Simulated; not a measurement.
What MP2 and CCSD(T) cost for C3H8FPSi

C3H8FPSi (SMILES C=CC[SiH](F)P) has 14 atoms, and is taken here as neutral and with spin multiplicity 3, which need not be its ground state. A run at the CCSD(T)/def2-SVP level (132 basis functions) finished in 57 s, on 4 threads of an Arm Neoverse V1.

Neighbour distances include: Si–P 2.27 Å, Si–F 1.64 Å, Si–C 1.90 Å, C–C 1.45 to 1.49 Å. Single points, run with an electronic-structure code. Settings: unrestricted. Each one ran with 4 threads of an Arm Neoverse V1.

Method   Basis                       Energy (hartree)  Correlation energy (hartree)  Wall time  Notes
MP2      def2-TZVPP (320 functions)  −848.45022        −0.98369                      12 s       14 frozen orbitals
CCSD(T)  def2-SVP (132 functions)    −847.85550        −0.87177                      57 s       14 frozen orbitals

No cost ratio is given, since the runs differ in settings.

The CCSD(T)/def2-SVP run was launched with:
    dft run input.yaml --threads 4 --pin off --max-ram 7830MiB --events-out events.jsonl --progress --plain --runs-dir runs

Times are wall-clock times, each measured once on a host shared with other jobs, which makes it rough. The times of the program are those of a development build of December 2026. Unless noted, its times include a search for a lower state from other starts. Results belong to these settings; their convergence is not shown here.
